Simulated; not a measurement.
# How long does CCSD(T) take for C2H8OSi?

C2H8OSi has 12 atoms, and is taken here as neutral and with spin multiplicity 1. A run at the CCSD(T)/def2-TZVPP level (247 basis functions) finished in 3.1 min, on 4 threads of an AMD EPYC. Every run below took under five minutes.

Neighbour distances: Si–C 1.71 to 1.86 Å, Si–H 1.48 Å, O–H 0.96 to 0.97 Å, C–H 1.08 to 1.09 Å. No bond of normal length joins C2H6Si and H2O, which come within 2.34 Å. The geometry need not be a minimum. Single points, computed with an electronic-structure code. Hardware for each run: 4 threads of an AMD EPYC.

| Method | Basis | Energy (hartree) | Correlation energy (hartree) | HOMO–LUMO gap (eV) | Wall time | Notes |
| --- | --- | --- | --- | --- | --- | --- |
| LDA | def2-TZVPP (247 functions) | −443.29468 | – | – | 2.7 s |  |
| PBE-D4 | def2-TZVPP (247 functions) | −445.43736 | – | – | 4.3 s |  |
| B97M-V | def2-TZVPP (247 functions) | −445.68117 | – | – | 15 s |  |
| r²SCAN-D4 | def2-TZVPP (247 functions) | −445.66255 | – | – | 7.5 s |  |
| HF | STO-3G (32 functions) | −438.78191 | – | – | 0.56 s |  |
| B3LYP-D4 | def2-TZVPP (247 functions) | −445.82111 | – | – | 5.5 s |  |
| PBE0-D4 | def2-TZVPP (247 functions) | −445.47753 | – | 5.74 | 7.0 s |  |
| ωB97M-V | def2-TZVPP (247 functions) | −445.67643 | – | – | 13 s |  |
| B2PLYP | def2-TZVPP (247 functions) | −445.52630 | – | – | 11 s | 8 frozen orbitals |
| MP2 | def2-QZVPP (481 functions) | −445.01991 | −0.79237 | – | 43 s | 8 frozen orbitals |
| RPA@PBE | def2-TZVPP (247 functions) | −445.40333 | −1.23979 | – | 13 s | 8 frozen orbitals |
| CCSD(T) | def2-TZVPP (247 functions) | −445.02307 | −0.81219 | – | 3.1 min | 8 frozen orbitals |

At the same numerical settings on the same kind of machine, B2PLYP/def2-TZVPP took about 2.6 times as long as PBE-D4/def2-TZVPP, RPA@PBE/def2-TZVPP about 3.1 times and CCSD(T)/def2-TZVPP about 44 times. No ratio to PBE-D4/def2-TZVPP is drawn for MP2/def2-QZVPP, since the runs differ in settings.

The CCSD(T)/def2-TZVPP run was launched with `dft run in.yaml --threads 4 --pin off --events-out ev --progress --plain --max-ram 9574MiB`.

Each time is the wall time of a single run on a shared host, where other jobs can slow it. The times of the program are those of a development build of December 2026. Unless noted, its times include a search for a lower state from other starts. Results belong to these settings; their convergence is not shown here.
